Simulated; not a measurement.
# How long does HSE06 take for Mo23AlHS48?

The system is a supercell of composition Mo23AlHS48 with a charge of −1 per cell. A run at the HSE06 level (73 atoms, 1×1×1 shifted k mesh) needed 71 s, on one NVIDIA H100 GPU and 4 threads of an AMD EPYC 7R13 (Zen 3), building on an earlier run. Every run below took under five minutes.

Cell: 73 atoms, edges of 10.816, 10.816 and 12.083 Å, angles of 90°, 90° and 120°, 16.77 Å³ per atom. Single points with forces, run with an electronic-structure code. Settings: spin-polarised; total moment held. Each one ran with one NVIDIA H100 GPU and 4 threads of an AMD EPYC 7R13 (Zen 3).

| Method | Basis | k mesh | Gap (eV) | Largest force (eV/Å) | Net moment (μB) | Wall time | Notes |
| --- | --- | --- | --- | --- | --- | --- | --- |
| PBE | PAW (an earlier set), 420 eV | 2×2×2 shifted | 0.09 | 0.125 | 1.00 | 30 s | started from an earlier run; also populations, field gradients and analysis of states |
| r²SCAN | PAW (an earlier set), 500 eV | 1×1×1 shifted | 0.25 | 0.416 | 1.00 | 8.7 s |  |
| HSE06 | PAW (an earlier set), 420 eV | 1×1×1 shifted | – | 0.622 | – | 71 s | started from an earlier run; also populations, field gradients and analysis of states |

No ratio to PBE is drawn for r²SCAN or HSE06, since the runs differ in settings. At one k point in this cell, the results of HSE06 may be off.

Times are wall-clock times, each measured once on a host shared with other jobs, which makes it rough. Other jobs may have used the GPU too. The program was a development build of December 2026, and later builds may differ in speed. With spin, its times can include a search for a lower state. Gaps lie between the cell's highest filled and lowest empty level on the k mesh. Results belong to these settings; their convergence is not shown here.
